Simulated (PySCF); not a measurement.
# TbH4O4: results and run times by method

TbH4O4 has 9 atoms, and is taken here with a charge of −1 and with spin multiplicity 1. A run at the ωB97X level (109 basis functions) needed 8.0 s in PySCF, on 2 threads of an Arm Neoverse V2, building on an earlier run. Every run below took under ten seconds.

Neighbour distances: Tb–O 2.12 Å, O–H 0.95 Å. Single points with forces, computed with PySCF 2.14.0. Settings: Tb lcecp-1-SVP with ECP54, O def2-SVP, H def2-SVP (109 functions); density fitting; 8 f electrons in the core, outside the multiplicity; started from an earlier run. Each one ran with 2 threads of an Arm Neoverse V2.
- revPBE: 6.6 s; energy −339.76439 hartree, HOMO–LUMO gap 4.21 eV
- ωB97X: 8.0 s; energy −339.76464 hartree, HOMO–LUMO gap 10.50 eV

No cost ratio is given, because of a start from an earlier run.

The ωB97X run was launched with `OMP_NUM_THREADS=2 python run.py`.

Times are wall-clock times, each measured once on a shared host, where other jobs can slow it. The results hold for the settings shown, and need not be converged.
